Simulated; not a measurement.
# Sn2Te4: results and run times by method

Sn2Te4 has 6 atoms, and is taken here with a charge of −1 and with spin multiplicity 2. A run at the PBE0-D4/def2-SVP level (156 basis functions) needed 18 s, on 4 threads of an Arm Neoverse V2. Every run below took under a minute.

Neighbour distances: Te–Te 2.78 to 2.79 Å, Sn–Te 2.88 to 3.02 Å. Single points, computed with an electronic-structure code. Settings: def2-SVP (156 functions); unrestricted; no search from other starts; core potential. Hardware for each run: 4 threads of an Arm Neoverse V2.
- LDA (started from an earlier run): 2.9 s; energy −1498.78771 hartree
- PBE-D4 (started from an earlier run): 5.5 s; energy −1500.97155 hartree
- PBE0-D4: 18 s; energy −1501.04250 hartree

No ratio to PBE-D4 is drawn for PBE0-D4, since the runs differ in settings. The highest filled level lies above zero in at least one run, where the extra charge is then held only by the finite basis.

The PBE0-D4 run was launched with `dft run in.yaml --threads 4 --pin off --events-out ev --progress --plain --max-ram 4787MiB`.

Each time is the wall time of a single run on a shared host, where other jobs can slow it. The times of the program are those of a development build of December 2026. Results belong to these settings; their convergence is not shown here.
